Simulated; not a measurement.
# How long does CCSD(T) take for NaH?

NaH has 2 atoms, and is taken here with a charge of +1 and with spin multiplicity 2. A run at the CCSD(T)/def2-QZVPP level (88 basis functions) took 1.7 s, on 2 threads of an AMD EPYC 7R13 (Zen 3). Every run below took under ten seconds.

Neighbour distances: Na–H 1.89 Å. Single points, computed with an electronic-structure code. Settings: unrestricted. Hardware for each run: 2 threads of an AMD EPYC 7R13 (Zen 3).

| Method | Basis | Energy (hartree) | Correlation energy (hartree) | Wall time | Notes |
| --- | --- | --- | --- | --- | --- |
| PBE-D4 | def2-TZVPP (46 functions) | −162.45766 | – | 0.41 s |  |
| r²SCAN-D4 | def2-TZVPP (46 functions) | −162.54964 | – | 0.76 s |  |
| B3LYP-D4 | def2-TZVPP (46 functions) | −162.58929 | – | 0.45 s |  |
| PBE0-D4 | def2-TZVPP (46 functions) | −162.47604 | – | 0.40 s |  |
| ωB97M-V | def2-TZVPP (46 functions) | −162.55337 | – | 1.0 s |  |
| B2PLYP | def2-TZVPP (46 functions) | −162.50767 | – | 0.45 s | 1 frozen orbital |
| CCSD(T) | def2-TZVPP (46 functions) | −162.32921 | −0.16740 | 0.61 s | 1 frozen orbital |
| CCSD(T) | def2-QZVPP (88 functions) | −162.36266 | −0.19388 | 1.7 s | 1 frozen orbital |

No ratio to PBE-D4/def2-TZVPP is drawn for the higher levels, because of different settings or searches for a lower state.

The CCSD(T)/def2-QZVPP run was launched with `dft run in.yaml --threads 2 --pin off --events-out ev --progress --plain --max-ram 22528MiB --backend cpu`.

Times are wall-clock times, each measured once on a host shared with other jobs, which makes it rough. The times of the program are those of a development build of December 2026. Unless noted, its times include a search for a lower state from other starts. Results belong to these settings; their convergence is not shown here.
